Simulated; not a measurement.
# The cost of calculations on CHFSiSn

CHFSiSn (SMILES [F][Sn][C]#[SiH]) has 5 atoms, and is taken here as neutral and with spin multiplicity 1. A run at the r²SCAN-D4/def2-SVP level (77 basis functions) needed 2.5 s, on 1 thread of an Arm Neoverse V1. Every run below took under ten seconds.

Neighbour distances: Sn–F 2.13 Å, Sn–C 2.24 Å, Si–C 1.72 Å, Si–H 1.47 Å. Single points, computed with an electronic-structure code. Each run used 1 thread of an Arm Neoverse V1.
- r²SCAN-D4 (def2-SVP, 77 functions; no search from other starts; core potential): 2.5 s; energy −642.00727 hartree
- HF (STO-3G, 47 functions): 0.93 s; energy −6384.62572 hartree

No ratio is drawn from the two times, since the runs differ in settings.

The r²SCAN-D4/def2-SVP run was launched with `dft run input.yaml --threads 1 --pin off --max-ram 2610MiB --events-out events.jsonl --progress --plain --runs-dir runs`.

Each time is the wall time of a single run on a shared host, where other jobs can slow it. The times of the program are those of a development build of December 2026. Unless noted, its times include a search for a lower state from other starts. The results hold for the settings shown, and need not be converged.
